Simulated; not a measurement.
What HF and r²SCAN cost for GeP3H5

GeP3H5 (SMILES PP[PH]#[GeH]) has 9 atoms, and is taken here as neutral and with spin multiplicity 1. A run at the r²SCAN-D4/def2-SVP level (111 basis functions) needed 3.3 s, on 2 threads of an AMD EPYC 7R43 (Zen 3). Every run below took under ten seconds.

Neighbour distances: Ge–P 2.35 Å, P–P 2.16 to 2.19 Å, Ge–H 1.62 Å, P–H 1.39 to 1.40 Å. Single points, computed with an electronic-structure code. Hardware for each run: 2 threads of an AMD EPYC 7R43 (Zen 3).

Method     Basis                     Energy (hartree)  HOMO–LUMO gap (eV)  Wall time  Notes
r²SCAN-D4  def2-SVP (111 functions)  −3103.36869       1.72                3.3 s      no search from other starts
HF         STO-3G (50 functions)     −3065.34998       –                   0.57 s

No cost ratio is given, since the runs differ in settings.

The r²SCAN-D4/def2-SVP run was launched with:
    dft run input.yaml --threads 2 --pin off --max-ram 4350MiB --events-out events.jsonl --progress --plain --runs-dir runs

Each time is the wall time of a single run on a host shared with other jobs, which makes it rough. The times of the program are those of a development build of December 2026. Unless noted, its times include a search for a lower state from other starts. Results belong to these settings; their convergence is not shown here.
